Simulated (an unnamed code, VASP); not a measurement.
How long does HSE06 take for Li8Nb7SiO23?

The system is a supercell of composition Li8Nb7SiO23 with a charge of −1 per cell. A run at the HSE06 level (39 atoms, 1×1×1 shifted k mesh) finished in 26 s in the unnamed code, on 8 threads of an AMD EPYC 7R43 (Zen 3), building on an earlier run.

Cell: 39 atoms, edges of 5.550, 11.101 and 11.101 Å, angles of 55.7°, 11.18 Å³ per atom. Single points with forces, run with the unnamed code. Settings: a 1×1×1 shifted k mesh; no spin polarisation. Hardware for each run: 8 threads of an AMD EPYC 7R43 (Zen 3).

Method  Basis                         Gap (eV)  Largest force (eV/Å)  Wall time  Notes
PBE     PAW (an earlier set), 550 eV  1.19      0.024                 4.4 s
r²SCAN  PAW (an earlier set), 500 eV  1.32      0.426                 4.8 s
HSE06   PAW (an earlier set), 420 eV  1.99      1.085                 26 s       started from an earlier run; also populations and analysis of states

No ratio to PBE is drawn for r²SCAN or HSE06, since the runs differ in settings.

The cell is the same as above. Single points with forces and stress, computed with VASP 6.6.1. Settings: no spin polarisation.

Method  Basis                              k mesh         Largest force (eV/Å)  Hardware                      Notes
PBE     PAW (Li_sv, Nb_sv, O, Si), 650 eV  1×1×1          1.280                 1 MPI rank, Intel Xeon
r²SCAN  PAW (Li_sv, Nb_sv, O, Si), 720 eV  1×1×1 shifted  0.363                 1 MPI rank, AMD EPYC (Zen 5)  symmetry off
HSE06   PAW (Li_sv, Nb_sv, O, Si), 650 eV  1×1×1 shifted  1.026                 1 MPI rank, AMD EPYC (Zen 5)  PRECFOCK = Fast; symmetry off

The HSE06 (unnamed code) run was launched with:
    dft run input.yaml --threads 8 --pin off --max-ram 19783MiB --backend cpu --events-out ev --progress --plain --runs-dir out

Times are wall-clock times, each measured once on a host shared with other jobs, which makes it rough. The times of the unnamed code are those of a development build of December 2026. Gaps lie between the cell's highest filled and lowest empty level on the k mesh. The 1×1×1 mesh is coarse, and a denser one would cost more. The results hold for the settings shown, and need not be converged.
